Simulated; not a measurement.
# BeZnSiH2: results and run times by method

BeZnSiH2 has 5 atoms, and is taken here as neutral and with spin multiplicity 1. A run at the CCSD(T)/def2-TZVPP level (153 basis functions) finished in 40 s, on 2 threads of an Arm Neoverse V2. Every run below took under a minute.

Neighbour distances include: Zn–Si 2.29 Å, Be–Zn 2.69 Å, Be–Si 2.20 Å, Si–H 1.55 Å. Single points, run with an electronic-structure code. Hardware for each run: 2 threads of an Arm Neoverse V2.

| Method | Basis | Energy (hartree) | Correlation energy (hartree) | HOMO–LUMO gap (eV) | Dipole (D) | Wall time | Notes |
| --- | --- | --- | --- | --- | --- | --- | --- |
| PBE0 | def2-TZVPD (134 functions) | −2084.37439 | – | 3.20 | 2.72 | 2.6 s | also forces |
| CCSD(T) | def2-TZVPP (153 functions) | −2083.46451 | −1.00670 | – | – | 40 s | 10 frozen orbitals |

No cost ratio is given, since the runs differ in settings.

Another geometry was used too. Neighbour distances include: Zn–Si 2.39 Å, Be–Zn 2.40 Å, Be–Si 2.12 Å, Si–H 1.50 Å. Single point, computed with an electronic-structure code. Settings: def2-SVP (68 functions); no search from other starts. r²SCAN-D4 took 1.1 s on 2 threads of an Arm Neoverse V2. Result: energy −2084.33226 hartree.

The CCSD(T)/def2-TZVPP run was launched with `dft run input.yaml --threads 2 --pin off --max-ram 4350MiB --events-out events.jsonl --progress --plain --runs-dir runs`.

Each time is the wall time of a single run on a host shared with other jobs, which makes it rough. The times of the program are those of a development build of December 2026. Unless noted, its times include a search for a lower state from other starts. Results belong to these settings; their convergence is not shown here.
